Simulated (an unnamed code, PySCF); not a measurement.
# The cost of calculations on C4H9ClSi

C4H9ClSi (SMILES CC([SiH3])=C(C)Cl) has 15 atoms, and is taken here as neutral and with spin multiplicity 1. A run at the PBE0/def2-TZVP level (252 basis functions) took 42 s in PySCF, on 1 thread of an Intel Xeon at 2.5 GHz.

Neighbour distances include: C–Cl 1.76 Å, Si–C 1.89 Å, C–C 1.34 to 1.50 Å, Si–H 1.49 to 1.50 Å. Single points, run with PySCF 2.14.0 (with in-house routines). Settings: density fitting. Each run used 1 thread of an Intel Xeon at 2.5 GHz.
- HF (6-311G**, 178 functions): 7.8 s; energy −905.17012 hartree, HOMO–LUMO gap 12.73 eV, dipole 1.23 D
- PBE0 (def2-TZVP, 252 functions; continuum solvent, chloroform): 42 s; energy −907.12708 hartree, HOMO–LUMO gap 6.62 eV, dipole 1.05 D

No ratio is drawn from the two times, since the runs differ in settings.

Neighbour distances at the start include: C–Cl 1.81 Å, Si–C 1.85 Å, C–C 1.36 to 1.51 Å, Si–H 1.47 to 1.52 Å. Geometry optimisation, computed with the unnamed code. Settings: STO-3G (47 functions); no search from other starts. r²SCAN result: energy −897.16800 hartree, dipole 2.49 D.

The r²SCAN/STO-3G run was launched with `dft run input.yaml --threads 1 --pin off --max-ram 2048MiB --backend cpu --events-out ev --progress --plain --runs-dir out`.

Each time is the wall time of a single run on a host shared with other jobs, which makes it rough. Results belong to these settings; their convergence is not shown here.
